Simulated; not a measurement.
What PBE and r²SCAN cost for Si3As4

The system is a crystal of composition Si3As4. A relaxation of cell and atoms at the r²SCAN+rVV10 level (7 atoms, 6×6×4 k mesh) finished in 81 s, on 4 threads of an AMD EPYC 7B13 (Zen 3). Every run below took under five minutes.

Starting cell: 7 atoms, space group C2/m, edges of 6.697, 6.697 and 6.137 Å, angles of 112.7°, 112.7° and 30.9°, 18.49 Å³ per atom. Relaxation of cell and atoms, run with an electronic-structure code. Further output: fields on a grid. Settings: plane waves to 500 eV with PAW; a 6×6×4 k mesh; no spin polarisation. r²SCAN+rVV10 took 81 s on 4 threads of an AMD EPYC 7B13 (Zen 3). Result: relaxed volume 18.90 Å³/atom, no gap.

Starting cell: 7 atoms, space group C2/m, edges of 6.701, 6.701 and 6.198 Å, angles of 115.7°, 115.7° and 30.7°, 18.13 Å³ per atom. Relaxation of cell and atoms, run with an electronic-structure code. Settings: plane waves to 420 eV with PAW; a 5×5×3 k mesh; no spin polarisation. PBE took 77 s on 1 thread of an Intel Xeon Platinum 8375C (Ice Lake). Result: relaxed volume 20.06 Å³/atom, no gap.

The r²SCAN+rVV10 run was launched with:
    dft run input.yaml --threads 4 --pin off --max-ram 4608MiB --backend cpu --events-out ev --progress --plain --runs-dir out

Each time is the wall time of a single run on a shared host, where other jobs can slow it. The program was a development build of December 2026, and later builds may differ in speed. Results belong to these settings; their convergence is not shown here.
